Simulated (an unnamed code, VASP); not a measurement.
# The cost of calculations on Sn3SeS2

The system is a crystal of composition Sn3SeS2. A run at the HSE06 level (6 atoms, 6×6×2 k mesh) needed 4.1 min in the unnamed code, on 4 threads of an Intel Xeon 6975P-C (Granite Rapids).

Cell: 6 atoms, space group P-3m1, edges of 4.187, 4.187 and 10.248 Å, angles of 90°, 90° and 120°, 25.93 Å³ per atom. Single points, run with the unnamed code. Settings: no spin polarisation. Each one ran with 4 threads of an Intel Xeon 6975P-C (Granite Rapids).
- PBE (plane waves to 420 eV with PAW; 6×6×2 mesh; also forces and stress): 0.85 s; gap 0.50 eV, pressure −0.3 GPa, largest force 0.016 eV/Å
- r²SCAN (plane waves to 500 eV with PAW; 12×12×4 mesh; started from an earlier run; also bands on a path): 25 s; no gap
- HSE06 (plane waves to 420 eV with PAW; 6×6×2 mesh; also forces, stress, bands on a path, DOS, populations and fields on a grid): 4.1 min; gap 0.29 eV, pressure −1.5 GPa, largest force 0.030 eV/Å

No ratio to PBE is drawn for r²SCAN or HSE06, since the runs differ in settings. From PBE to HSE06 the gap goes from 0.50 to 0.29 eV.

The cell is the same as above. Single points with forces and stress, computed with VASP 6.6.1. Settings: plane waves to 520 eV with PAW (S, Se, Sn_d); a 12×12×4 k mesh; no spin polarisation.
- PBE: gap 0.42 eV, pressure 0.0 GPa, largest force 0.001 eV/Å
- r²SCAN (also fields on a grid): gap 0.39 eV, pressure −1.1 GPa, largest force 0.025 eV/Å

The HSE06 run was launched with `dft run input.yaml --threads 4 --pin off --max-ram 8192MiB --backend cpu --events-out ev --progress --plain --runs-dir out`.

Times are wall-clock times, each measured once on a shared host, where other jobs can slow it. The times of the unnamed code are those of a development build of December 2026. Gaps are read on the k mesh, which can miss the band edges. Results belong to these settings; their convergence is not shown here.
